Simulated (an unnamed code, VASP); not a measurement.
How long does r²SCAN take for CuF2?

The system is a crystal of composition CuF2. A run at the r²SCAN level (6 atoms, 5×5×8 k mesh) finished in 14 min in VASP, with 1 MPI rank on an Intel Xeon Platinum 8259CL (Cascade Lake).

Cell: 6 atoms, space group P4_2/mnm, edges of 4.718, 4.718 and 3.102 Å, angles of 90°, 11.51 Å³ per atom. Single points with forces, stress and populations, computed with VASP 6.6.1. Settings: a 5×5×8 k mesh; spin-polarised.

Method  Basis                Gap (eV)  Pressure (GPa)  Largest force (eV/Å)  Net moment (μB)  Wall time  Hardware                                               Notes
PBE+U   PAW (Cu, F), 600 eV  none      2.3             0.867                 0.00             2.8 min    1 MPI rank, AMD EPYC (Zen 5)                           U = 1.75 eV on Cu
r²SCAN  PAW (Cu, F), 660 eV  none      −3.1            0.059                 2.00             14 min     1 MPI rank, Intel Xeon Platinum 8259CL (Cascade Lake)  also fields on a grid

No ratio is drawn from the two times, since the runs differ in hardware and settings. The time of r²SCAN includes a first step with PBE, which took 3.1 min.

Starting cell: 6 atoms, space group P4_2/mnm, edges of 4.716, 4.716 and 3.100 Å, angles of 90°, 11.49 Å³ per atom. Relaxation of cell and atoms, run with the unnamed code. Further output: DOS, Bader charges, populations and fields on a grid. Settings: plane waves to 500 eV with PAW; a 5×5×8 k mesh; spin-polarised; started from an earlier run; r²SCAN. Result: relaxed volume 12.10 Å³/atom, gap 0.88 eV, net moment 2.00 μB.

Each step of the r²SCAN (VASP) run was launched with:
    mpirun -np 1 vasp_std > vasp.out

Each time is the wall time of a single run on a host shared with other jobs, which makes it rough. The unnamed code was a development build of December 2026. Gaps are read on the k mesh, which can miss the band edges. Results belong to these settings; their convergence is not shown here.
